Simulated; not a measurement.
# The cost of calculations on AlNH5

AlNH5 has 7 atoms, and is taken here with a charge of +1 and with spin multiplicity 1. A run at the CCSD(T)/def2-TZVPP level (143 basis functions) took 6.5 s, on 2 threads of an Arm Neoverse V2.

Neighbour distances: Al–N 1.72 Å, Al–H 1.55 Å, N–H 1.01 Å, H–H 0.77 Å. No bond of normal length joins AlNH3 and H2, which come within 2.07 Å. Single points, run with an electronic-structure code. Settings: def2-TZVPP (143 functions). Each run used 2 threads of an Arm Neoverse V2.

| Method | Energy (hartree) | Correlation energy (hartree) | HOMO–LUMO gap (eV) | Wall time | Notes |
| --- | --- | --- | --- | --- | --- |
| PBE-D4 | −299.72313 | – | – | 1.1 s |  |
| r²SCAN-D4 | −299.87387 | – | – | 2.1 s |  |
| B3LYP-D4 | −299.97030 | – | – | 1.4 s |  |
| PBE0-D4 | −299.75135 | – | 7.09 | 1.4 s |  |
| ωB97M-V | −299.88249 | – | – | 4.0 s |  |
| CCSD(T) | −299.39013 | −0.34311 | – | 6.5 s | 6 frozen orbitals |

With matching settings and hardware, r²SCAN-D4 took about 2.0 times as long as PBE-D4, ωB97M-V about 3.8 times and CCSD(T) about 6.2 times.

The CCSD(T) run was launched with `dft run in.yaml --threads 2 --pin off --events-out ev --progress --plain --max-ram 4352MiB`.

Times are wall-clock times, each measured once on a shared host, where other jobs can slow it. The times of the program are those of a development build of December 2026. Unless noted, its times include a search for a lower state from other starts. Results belong to these settings; their convergence is not shown here.
